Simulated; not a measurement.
# The cost of calculations on C7H7FS

C7H7FS (SMILES Fc1csc(C2CC2)c1) has 16 atoms, and is taken here as neutral and with spin multiplicity 1. A run at the r²SCAN-D4/def2-SVP level (165 basis functions) needed 2.5 s, on 4 threads of an Arm Neoverse V2. Every run below took under ten seconds.

Neighbour distances: C–S 1.72 to 1.74 Å, C–F 1.34 Å, C–C 1.36 to 1.51 Å, C–H 1.07 to 1.08 Å. Single points, run with an electronic-structure code. Each one ran with 4 threads of an Arm Neoverse V2.

| Method | Basis | Energy (hartree) | Wall time | Notes |
| --- | --- | --- | --- | --- |
| r²SCAN-D4 | def2-SVP (165 functions) | −768.32033 | 2.5 s | no search from other starts |
| HF | STO-3G (56 functions) | −757.07542 | 0.24 s |  |

No ratio is drawn from the two times, since the runs differ in settings.

The r²SCAN-D4/def2-SVP run was launched with `dft run input.yaml --threads 4 --pin off --max-ram 7830MiB --events-out events.jsonl --progress --plain --runs-dir runs`.

Each time is the wall time of a single run on a shared host, where other jobs can slow it. The times of the program are those of a development build of December 2026. Unless noted, its times include a search for a lower state from other starts. The results hold for the settings shown, and need not be converged.
